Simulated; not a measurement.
Timings for GeSi2H5Cl: HF and r²SCAN

GeSi2H5Cl (SMILES [SiH3][SiH]1[Cl+][GeH-]1) has 9 atoms, and is taken here as neutral and with spin multiplicity 1. A run at the r²SCAN-D4/def2-SVP level (111 basis functions) needed 2.7 s, on 2 threads of an Arm Neoverse V2. Every run below took under ten seconds.

Neighbour distances include: Ge–Cl 2.40 Å, Ge–Si 2.41 Å, Si–Cl 2.35 Å, Si–Si 2.33 Å. Single points, computed with an electronic-structure code. Hardware for each run: 2 threads of an Arm Neoverse V2.

Method     Basis                     Energy (hartree)  HOMO–LUMO gap (eV)  Wall time  Notes
r²SCAN-D4  def2-SVP (111 functions)  −3118.51711       3.27                2.7 s      no search from other starts
HF         STO-3G (50 functions)     −3080.45369       –                   0.28 s

No cost ratio is given, since the runs differ in settings.

The r²SCAN-D4/def2-SVP run was launched with:
    dft run input.yaml --threads 2 --pin off --max-ram 4350MiB --events-out events.jsonl --progress --plain --runs-dir runs

Each time is the wall time of a single run on a shared host, where other jobs can slow it. The times of the program are those of a development build of December 2026. Unless noted, its times include a search for a lower state from other starts. Results belong to these settings; their convergence is not shown here.
